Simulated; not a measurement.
How long does CCSD(T) take for Si2H5OF?

Si2H5OF (SMILES O[SiH2][SiH2]F) has 9 atoms, and is taken here as neutral and with spin multiplicity 1. A run at the CCSD(T)/cc-pVDZ level (89 basis functions) needed 16 s, on 1 thread of an Arm Neoverse V2. Every run below took under a minute.

Neighbour distances include: Si–Si 2.35 Å, Si–F 1.61 Å, Si–O 1.65 Å, Si–H 1.48 to 1.49 Å. Single points, run with an electronic-structure code. Settings: cc-pVDZ (89 functions). Each run used 1 thread of an Arm Neoverse V2.

Method   Energy (hartree)  Correlation energy (hartree)  HOMO–LUMO gap (eV)  Wall time  Notes
PBE      −756.63945        –                             5.23                6.0 s
revPBE   −756.94099        –                             5.30                6.3 s
r²SCAN   −756.99457        –                             5.89                12 s
HF       −755.16137        –                             13.86               2.6 s
B3LYP    −757.16890        –                             7.03                7.8 s
HSE06    −756.68566        –                             6.65                8.4 s
PBE0     −756.70625        –                             7.43                7.8 s
B2PLYP   −756.73263        –                             –                   11 s       12 frozen orbitals
MP2      −755.73178        −0.57041                      –                   2.9 s      12 frozen orbitals
RPA@PBE  −756.05292        −0.93650                      –                   11 s       12 frozen orbitals
CCSD(T)  −755.78710        −0.62573                      –                   16 s       12 frozen orbitals

With matching settings and hardware, B2PLYP took about 1.9 times as long as PBE, MP2 about 0.48 times and RPA@PBE about 1.9 times. A ratio under one can come from fewer iterations or a quieter host. No ratio to PBE is drawn for CCSD(T), since the runs differ in settings. MP2 gives 91 % of the correlation energy of CCSD(T).

The CCSD(T) run was launched with:
    dft run job.yaml --threads 1 --pin off --max-ram 2610MiB --events-out events.jsonl --progress --plain --runs-dir runs

Each time is the wall time of a single run on a shared host, where other jobs can slow it. The times of the program are those of a development build of December 2026. Unless noted, its times include a search for a lower state from other starts. The results hold for the settings shown, and need not be converged.
